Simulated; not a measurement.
# Timings for C9H7N: BLYP, CCSD(T) and more

C9H7N (SMILES c1ccc2cnccc2c1) has 17 atoms, and is taken here as neutral and with spin multiplicity 1. A run at the CCSD(T)/def2-TZVPP level (408 basis functions) finished in 19 s, on one NVIDIA H100 GPU and 2 threads of an AMD EPYC 7R13 (Zen 3). Every run below took under a minute.

Neighbour distances: C–N 1.31 to 1.35 Å, C–C 1.37 to 1.42 Å, C–H 1.08 to 1.09 Å. Single points, run with an electronic-structure code. Hardware for each run: one NVIDIA H100 GPU and 2 threads of an AMD EPYC 7R13 (Zen 3).

| Method | Basis | Energy (hartree) | Correlation energy (hartree) | HOMO–LUMO gap (eV) | Dipole (D) | Wall time | Notes |
| --- | --- | --- | --- | --- | --- | --- | --- |
| BLYP-D4 | def2-TZVPP (408 functions) | −401.95929 | – | 3.46 | – | 5.5 s |  |
| revPBE-D4 | def2-TZVPP (408 functions) | −402.02734 | – | 3.47 | – | 4.5 s |  |
| B97M-V | def2-TZVPP (408 functions) | −402.09243 | – | 3.77 | – | 6.5 s |  |
| r²SCAN-D4 | def2-TZVPP (408 functions) | −401.84841 | – | 3.73 | 2.54 | 6.5 s | also forces |
| HSE06-D4 | def2-TZVPP (408 functions) | −401.58792 | – | 4.43 | – | 6.0 s |  |
| PBE0-D4 | def2-TZVPP (408 functions) | −401.61101 | – | 5.18 | – | 3.3 s |  |
| r²SCAN0-D4 | def2-TZVPP (408 functions) | −401.80087 | – | 5.33 | – | 4.0 s |  |
| PBE-QIDH | def2-TZVPP (408 functions) | −401.52374 | – | – | – | 3.5 s | 10 frozen orbitals |
| MP2 | def2-QZVPP (780 functions) | −401.20028 | −1.69731 | – | – | 6.5 s | 10 frozen orbitals |
| RPA@PBE | def2-TZVPP (408 functions) | −401.89126 | −2.49052 | – | – | 5.5 s | 10 frozen orbitals |
| CCSD(T) | def2-TZVPP (408 functions) | −401.19250 | −1.70578 | – | – | 19 s | 10 frozen orbitals |

No ratio to BLYP-D4/def2-TZVPP is drawn for the higher levels, because of different settings or a GPU on a shared host. A busy host probably lengthened the run of PBE0-D4/def2-TZVPP.

The CCSD(T)/def2-TZVPP run was launched with `dft run in.yaml --threads 2 --pin off --events-out ev --progress --plain --max-ram 20480MiB --backend cuda --devices 0, --max-vram 18GiB`.

Each time is the wall time of a single run on a host shared with other jobs, which makes it rough. Other jobs may have used the GPU too. The program was a development build of December 2026, and later builds may differ in speed. Unless noted, its times include a search for a lower state from other starts. The results hold for the settings shown, and need not be converged.
